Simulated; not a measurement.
# What PBE and CCSD(T) cost for Si2H5

Si2H5 has 7 atoms, and is taken here as neutral and with spin multiplicity 2. A run at the CCSD(T)/def2-TZVPP level (154 basis functions) needed 2.5 min, on 4 threads of an Arm Neoverse N1.

Neighbour distances: Si–Si 2.29 Å, Si–H 1.38 to 1.60 Å. No bond of normal length joins Si2H4 and H, which come within 1.85 Å. The geometry need not be a minimum. Single points with forces, computed with an electronic-structure code. Settings: def2-TZVPP (154 functions); unrestricted. Each run used 4 threads of an Arm Neoverse N1.

| Method | Energy (hartree) | Correlation energy (hartree) | Dipole (D) | Wall time | Notes |
| --- | --- | --- | --- | --- | --- |
| PBE-D4 | −581.58468 | – | 1.34 | 2.3 s |  |
| r²SCAN-D4 | −581.83291 | – | 1.38 | 5.5 s |  |
| PBE0-D4 | −581.64225 | – | 1.38 | 2.9 s |  |
| ωB97M-V | −581.81749 | – | 1.45 | 10 s |  |
| ωB97X-V | −581.78849 | – | 1.45 | 8.5 s |  |
| CCSD(T) | −580.98315 | −0.30290 | – | 2.5 min | 10 frozen orbitals |

No ratio to PBE-D4 is drawn for the higher levels, because of different settings or searches for a lower state.

The CCSD(T) run was launched with `dft run in.yaml --threads 4 --pin off --events-out ev --progress --plain --max-ram 5222MiB`.

Each time is the wall time of a single run on a host shared with other jobs, which makes it rough. The times of the program are those of a development build of December 2026. Unless noted, its times include a search for a lower state from other starts. Results belong to these settings; their convergence is not shown here.
